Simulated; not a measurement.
What r²SCAN and CCSD(T) cost for C3H8Be

C3H8Be (SMILES [BeH][CH2]CC) has 12 atoms, and is taken here as neutral and with spin multiplicity 1. A run at the CCSD(T)/def2-TZVP level (160 basis functions) took 48 s, on 2 threads of an Intel Xeon at 2.5 GHz (Skylake/Cascade Lake). Every run below took under a minute.

Neighbour distances: C–C 1.53 to 1.54 Å, Be–C 1.69 Å, C–H 1.10 to 1.11 Å, Be–H 1.33 Å. Single points, computed with an electronic-structure code. Each run used 2 threads of an Intel Xeon at 2.5 GHz (Skylake/Cascade Lake).

Method   Basis                       Energy (hartree)  Correlation energy (hartree)  HOMO–LUMO gap (eV)  Dipole (D)  Wall time  Notes
PBE0     def2-TZVPD (205 functions)  −133.72184        –                             7.28                0.70        11 s       also forces
CCSD(T)  def2-TZVP (160 functions)   −133.58481        −0.66172                      –                   –           48 s       3 frozen orbitals

No ratio is drawn from the two times, since the runs differ in settings.

Another geometry was used too. Neighbour distances: C–C 1.53 to 1.54 Å, Be–C 1.73 Å, C–H 1.09 to 1.10 Å, Be–H 1.28 Å. Single point, run with an electronic-structure code. Settings: def2-SVP (91 functions); no search from other starts. r²SCAN-D4 took 2.5 s on 2 threads of an Intel Xeon at 2.5 GHz (Skylake/Cascade Lake). Result: energy −133.65973 hartree.

The CCSD(T)/def2-TZVP run was launched with:
    dft run input.yaml --threads 2 --pin off --max-ram 4350MiB --events-out events.jsonl --progress --plain --runs-dir runs

Times are wall-clock times, each measured once on a host shared with other jobs, which makes it rough. The program was a development build of December 2026, and later builds may differ in speed. Unless noted, its times include a search for a lower state from other starts. Results belong to these settings; their convergence is not shown here.
